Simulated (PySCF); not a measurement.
# How long does PBE0 take for C10H13B?

C10H13B (SMILES B1CCCC1c1ccccc1) has 24 atoms, and is taken here as neutral and with spin multiplicity 1. An NMR calculation at the PBE0/pcSseg-1 level (252 basis functions) took 71 s in PySCF, on 1 thread of an Arm Neoverse V2.

Neighbour distances: C–C 1.39 to 1.54 Å, B–C 1.56 to 1.58 Å, C–H 1.09 to 1.12 Å, B–H 1.21 Å. NMR calculations, computed with PySCF 2.14.0 (with in-house routines). Settings: pcSseg-1 (252 functions); density fitting. Each one ran with 1 thread of an Arm Neoverse V2.

| Method | Mean C shielding (ppm) | Mean H shielding (ppm) | HOMO–LUMO gap (eV) | Wall time | Notes |
| --- | --- | --- | --- | --- | --- |
| KT2 | 90.8 | 26.96 | 3.87 | 84 s |  |
| PBE0 | 86.2 | 26.91 | 5.96 | 71 s | continuum solvent, cyclohexane |

No cost ratio is given, since the runs differ in settings.

Times are wall-clock times, each measured once on a host shared with other jobs, which makes it rough. Results belong to these settings; their convergence is not shown here.
